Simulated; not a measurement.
# How long does r²SCAN take for C4H7K?

C4H7K (SMILES [K][CH]1CCC1) has 12 atoms, and is taken here as neutral and with spin multiplicity 1. A run at the r²SCAN-D4/def2-SVP level (115 basis functions) took 2.7 s, on 2 threads of an Arm Neoverse V2.

Neighbour distances: K–C 2.71 Å, C–C 1.53 to 1.54 Å, C–H 1.09 to 1.10 Å. Single points, run with an electronic-structure code. Each one ran with 2 threads of an Arm Neoverse V2.
- r²SCAN-D4 (def2-SVP, 115 functions; no search from other starts): 2.7 s; energy −756.14760 hartree
- HF (STO-3G, 40 functions): 0.18 s; energy −746.71086 hartree

No cost ratio is given, since the runs differ in settings.

The r²SCAN-D4/def2-SVP run was launched with `dft run input.yaml --threads 2 --pin off --max-ram 4350MiB --events-out events.jsonl --progress --plain --runs-dir runs`.

Times are wall-clock times, each measured once on a shared host, where other jobs can slow it. The times of the program are those of a development build of December 2026. Unless noted, its times include a search for a lower state from other starts. Results belong to these settings; their convergence is not shown here.
